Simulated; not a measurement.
# C7H14: results and run times by method

C7H14 (SMILES C=CCCC(C)C) has 21 atoms, and is taken here as neutral and with spin multiplicity 1. A run at the CCSD(T)/def2-TZVPP level (413 basis functions) took 16 s, on one NVIDIA H100 GPU and 2 threads of an AMD EPYC 7R13 (Zen 3).

Neighbour distances: C–C 1.33 to 1.53 Å, C–H 1.08 to 1.10 Å. Single points, run with an electronic-structure code. Each one ran with one NVIDIA H100 GPU and 2 threads of an AMD EPYC 7R13 (Zen 3).

| Method | Basis | Energy (hartree) | Correlation energy (hartree) | HOMO–LUMO gap (eV) | Dipole (D) | Wall time | Notes |
| --- | --- | --- | --- | --- | --- | --- | --- |
| LDA | def2-TZVPP (413 functions) | −272.63432 | – | 5.52 | – | 4.0 s |  |
| revPBE-D4 | def2-TZVPP (413 functions) | −275.22075 | – | 5.61 | – | 2.9 s |  |
| B97M-V | def2-TZVPP (413 functions) | −275.27092 | – | 6.09 | – | 4.0 s |  |
| r²SCAN-D4 | def2-TZVPP (413 functions) | −275.08548 | – | 6.03 | 0.52 | 3.5 s | also forces |
| HSE06-D4 | def2-TZVPP (413 functions) | −274.90809 | – | 6.96 | – | 4.5 s |  |
| PBE0-D4 | def2-TZVPP (413 functions) | −274.92689 | – | 7.75 | – | 3.0 s |  |
| ωB97X-V | def2-TZVPP (413 functions) | −275.18392 | – | 12.34 | – | 4.2 s |  |
| PBE-QIDH | def2-TZVPP (413 functions) | −274.87837 | – | – | – | 5.5 s | 7 frozen orbitals |
| MP2 | def2-QZVPP (819 functions) | −274.60808 | −1.28250 | – | – | 6.5 s | 7 frozen orbitals |
| RPA@PBE | def2-TZVPP (413 functions) | −275.28142 | −2.03285 | – | – | 4.3 s | 7 frozen orbitals |
| CCSD(T) | def2-TZVPP (413 functions) | −274.64701 | −1.33420 | – | – | 16 s | 7 frozen orbitals |

No ratio to LDA/def2-TZVPP is drawn for the higher levels, because of different settings or a GPU on a shared host.

The CCSD(T)/def2-TZVPP run was launched with `dft run in.yaml --threads 2 --pin off --events-out ev --progress --plain --max-ram 32768MiB --backend cuda --devices 0, --max-vram 18GiB`.

Each time is the wall time of a single run on a shared host, where other jobs can slow it. Other jobs may have used the GPU too. The times of the program are those of a development build of December 2026. Unless noted, its times include a search for a lower state from other starts. Results belong to these settings; their convergence is not shown here.
